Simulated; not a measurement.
# What PBE0 and CCSD(T) cost for LiMgGeNH

LiMgGeNH has 5 atoms, and is taken here as neutral and with spin multiplicity 2. A run at the CCSD(T)/def2-SVP level (78 basis functions) finished in 25 s, on 1 thread of an Arm Neoverse V2.

Neighbour distances include: Mg–Ge 3.19 Å, Ge–N 1.70 Å, Mg–N 2.08 Å, Li–Mg 2.78 Å. Single points, computed with an electronic-structure code. Settings: unrestricted. Hardware for each run: 1 thread of an Arm Neoverse V2.

| Method | Basis | Energy (hartree) | Correlation energy (hartree) | Dipole (D) | Wall time | Notes |
| --- | --- | --- | --- | --- | --- | --- |
| PBE0 | def2-TZVPD (152 functions) | −2339.52468 | – | 5.08 | 12 s | also forces |
| MP2 | def2-TZVPP (144 functions) | −2338.16350 | −0.68151 | – | 27 s | 11 frozen orbitals |
| CCSD(T) | def2-SVP (78 functions) | −2337.52929 | −0.45433 | – | 25 s | 11 frozen orbitals |

No ratio to PBE0/def2-TZVPD is drawn for MP2/def2-TZVPP or CCSD(T)/def2-SVP, since the runs differ in settings.

The CCSD(T)/def2-SVP run was launched with `dft run input.yaml --threads 1 --pin off --max-ram 2610MiB --events-out events.jsonl --progress --plain --runs-dir runs`.

Each time is the wall time of a single run on a shared host, where other jobs can slow it. The times of the program are those of a development build of December 2026. Unless noted, its times include a search for a lower state from other starts. Results belong to these settings; their convergence is not shown here.
